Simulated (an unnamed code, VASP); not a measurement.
# Timings for KF: PBE, HSE06 and more

The system is a slab of composition KF. A run at the HSE06 level (2 atoms, 6×6×1 k mesh) finished in 27 s in the unnamed code, on one NVIDIA H100 GPU and 2 threads of an AMD EPYC 7R13 (Zen 3).

Cell: 2 atoms, edges of 4.281, 4.281 and 24.600 Å, angles of 90°, 90° and 120°. Single points with forces, stress and bands on a path, run with the unnamed code. Settings: no spin polarisation.

| Method | Basis | k mesh | Gap (eV) | Wall time | Hardware | Notes |
| --- | --- | --- | --- | --- | --- | --- |
| PBE | PAW, 420 eV | 12×12×1 | 4.83 | 9.1 s | 2 threads, AMD EPYC 7R13 (Zen 3) | also fields on a grid |
| r²SCAN | PAW, 500 eV | 12×12×1 | 5.67 | 13 s | 2 threads, AMD EPYC 7R13 (Zen 3) |  |
| HSE06 | PAW, 420 eV | 6×6×1 | 6.54 | 27 s | 1 × NVIDIA H100 + 2 threads, AMD EPYC 7R13 (Zen 3) |  |
| r²SCAN0 | PAW, 500 eV | 6×6×1 | 7.79 | 41 s | 1 × NVIDIA H100 + 2 threads, AMD EPYC 7R13 (Zen 3) |  |
| r²SCANh | PAW, 500 eV | 6×6×1 | 6.52 | 42 s | 1 × NVIDIA H100 + 2 threads, AMD EPYC 7R13 (Zen 3) |  |

No ratio to PBE is drawn for the higher levels, since the runs differ in hardware or settings.

Another structure of this composition, at the start: 2 atoms, edges of 4.318, 4.318 and 24.600 Å, angles of 90°, 90° and 120°. Relaxations of the atoms and part of the cell, computed with the unnamed code. Settings: a 6×6×1 k mesh; no spin polarisation. Each one ran with one NVIDIA H100 GPU and 2 threads of an AMD EPYC 7R13 (Zen 3).

| Method | Basis | Gap (eV) | Wall time | Notes |
| --- | --- | --- | --- | --- |
| LDA | PAW, 420 eV | 5.09 | 12 s | also fields on a grid |
| r²SCAN | PAW, 500 eV | 5.67 | 10 s |  |

No ratio is drawn from the two times, since the runs differ in settings. A busy host probably lengthened the run of r²SCAN.

Cell: 2 atoms, edges of 4.281, 4.281 and 24.600 Å, angles of 90°, 90° and 120°. Single points with forces and stress, computed with VASP 6.6.1. Settings: no spin polarisation. Each run used 1 MPI rank on an Intel Xeon.

| Method | Basis | k mesh | Gap (eV) | Notes |
| --- | --- | --- | --- | --- |
| PBE | PAW (F, K_sv), 520 eV | 12×12×1 | 4.82 |  |
| r²SCAN | PAW (F, K_sv), 580 eV | 12×12×1 | 5.69 | also fields on a grid |
| PBE0 | PAW (F, K_sv), 520 eV | 6×6×1 | 7.22 |  |

The starting cell is the same as just above. Relaxation of the atoms and part of the cell, computed with the unnamed code. Settings: plane waves to 420 eV with PAW; a 6×6×1 k mesh; no spin polarisation. HSE06 took 59 s on one NVIDIA H100 GPU and 2 threads of an AMD EPYC 7R13 (Zen 3). Result: gap 6.54 eV.

Each step of the PBE0 run was launched with `mpirun -np 1 vasp_std > vasp.out`.

Each time is the wall time of a single run on a host shared with other jobs, which makes it rough. Other jobs may have used the GPU too. The times of the unnamed code are those of a development build of December 2026. Gaps lie between the cell's highest filled and lowest empty level on the k mesh. The results hold for the settings shown, and need not be converged.
